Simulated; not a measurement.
# How long does CCSD(T) take for CH5NSi?

CH5NSi (SMILES C#N.[SiH4]) has 8 atoms, and is taken here as neutral and with spin multiplicity 1. A run at the CCSD(T)/def2-TZVPPD level (207 basis functions) took 49 s, on 2 threads of an Arm Neoverse V2. Every run below took under a minute.

Neighbour distances: C–N 1.15 Å, Si–H 1.48 to 1.49 Å, C–H 1.07 Å. No bond of normal length joins CHN and SiH4, which come within 3.19 Å. Single points, computed with an electronic-structure code. Each one ran with 2 threads of an Arm Neoverse V2.

| Method | Basis | Energy (hartree) | Correlation energy (hartree) | Wall time | Notes |
| --- | --- | --- | --- | --- | --- |
| BLYP-D4 | def2-TZVPPD (207 functions) | −385.32582 | – | 2.3 s |  |
| PBE-D4 | def2-TZVPPD (207 functions) | −385.07381 | – | 2.0 s |  |
| B97M-V | def2-TZVPPD (207 functions) | −385.26503 | – | 8.5 s |  |
| r²SCAN-D4 | def2-TZVPPD (207 functions) | −385.26138 | – | 3.6 s |  |
| HF | STO-3G (24 functions) | −379.58451 | – | 0.10 s |  |
| B3LYP-D4 | def2-TZVPPD (207 functions) | −385.38777 | – | 3.2 s |  |
| HSE06-D4 | def2-TZVPPD (207 functions) | −385.09418 | – | 3.1 s |  |
| ωB97M-V | def2-TZVPPD (207 functions) | −385.28185 | – | 9.0 s |  |
| B2PLYP | def2-TZVPPD (207 functions) | −385.15507 | – | 5.0 s | 7 frozen orbitals |
| MP2 | def2-QZVPPD (367 functions) | −384.70527 | −0.52090 | 15 s | 7 frozen orbitals |
| CCSD(T) | def2-TZVPPD (207 functions) | −384.71742 | −0.54602 | 49 s | 7 frozen orbitals |

With matching settings and hardware, ωB97M-V/def2-TZVPPD took about 4.5 times as long as PBE-D4/def2-TZVPPD, B2PLYP/def2-TZVPPD about 2.5 times and CCSD(T)/def2-TZVPPD about 24 times. No ratio to PBE-D4/def2-TZVPPD is drawn for MP2/def2-QZVPPD, since the runs differ in settings.

The CCSD(T)/def2-TZVPPD run was launched with `dft run in.yaml --threads 2 --pin off --events-out ev --progress --plain --max-ram 5222MiB`.

Each time is the wall time of a single run on a shared host, where other jobs can slow it. The program was a development build of December 2026, and later builds may differ in speed. Unless noted, its times include a search for a lower state from other starts. The results hold for the settings shown, and need not be converged.
